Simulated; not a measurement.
# GaSiH2Cl2 at 2 levels of theory: results, times and hardware

GaSiH2Cl2 has 6 atoms, and is taken here with a charge of +1 and with spin multiplicity 1. A run at the r²SCAN-D4/def2-SVP level (96 basis functions) took 3.6 s, on 1 thread of an Arm Neoverse V1. Every run below took under ten seconds.

Neighbour distances: Ga–Cl 2.73 Å, Si–Cl 2.08 Å, Si–H 1.45 Å. Single points, run with an electronic-structure code. Each run used 1 thread of an Arm Neoverse V1.
- r²SCAN-D4 (def2-SVP, 96 functions; no search from other starts): 3.6 s; energy −3135.07868 hartree, HOMO–LUMO gap 5.44 eV
- HF (STO-3G, 47 functions): 3.3 s; energy −3096.70146 hartree

No cost ratio is given, since the runs differ in settings.

The r²SCAN-D4/def2-SVP run was launched with `dft run input.yaml --threads 1 --pin off --max-ram 2610MiB --events-out events.jsonl --progress --plain --runs-dir runs`.

Each time is the wall time of a single run on a host shared with other jobs, which makes it rough. The program was a development build of December 2026, and later builds may differ in speed. Unless noted, its times include a search for a lower state from other starts. Results belong to these settings; their convergence is not shown here.
